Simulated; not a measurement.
# The cost of calculations on W33S63

The system is a supercell of composition W33S63 with a charge of −2 per cell. A run at the HSE06 level (96 atoms, 1×1×1 shifted k mesh) finished in 33 s, on one NVIDIA H100 GPU and 4 threads of an AMD EPYC 7R13 (Zen 3), building on an earlier run. Every run below took under a minute.

Cell: 96 atoms, edges of 12.508, 12.508 and 12.165 Å, angles of 90°, 90° and 120°, 17.17 Å³ per atom. Single points with forces, run with an electronic-structure code. Settings: a 1×1×1 shifted k mesh; no spin polarisation. Each run used one NVIDIA H100 GPU and 4 threads of an AMD EPYC 7R13 (Zen 3).
- PBE (plane waves to 420 eV with PAW (an earlier set); started from an earlier run): 4.9 s; gap 0.13 eV, largest force 0.020 eV/Å
- r²SCAN (plane waves to 500 eV with PAW (an earlier set)): 9.9 s; gap 0.13 eV, largest force 0.394 eV/Å
- HSE06 (plane waves to 420 eV with PAW (an earlier set); started from an earlier run; also populations and analysis of states): 33 s; largest force 0.551 eV/Å

No ratio to PBE is drawn for r²SCAN or HSE06, since the runs differ in settings. At one k point in this cell, the results of HSE06 may be off.

Times are wall-clock times, each measured once on a shared host, where other jobs can slow it. Other jobs may have used the GPU too. The times of the program are those of a development build of December 2026. Gaps lie between the cell's highest filled and lowest empty level on the k mesh. The results hold for the settings shown, and need not be converged.
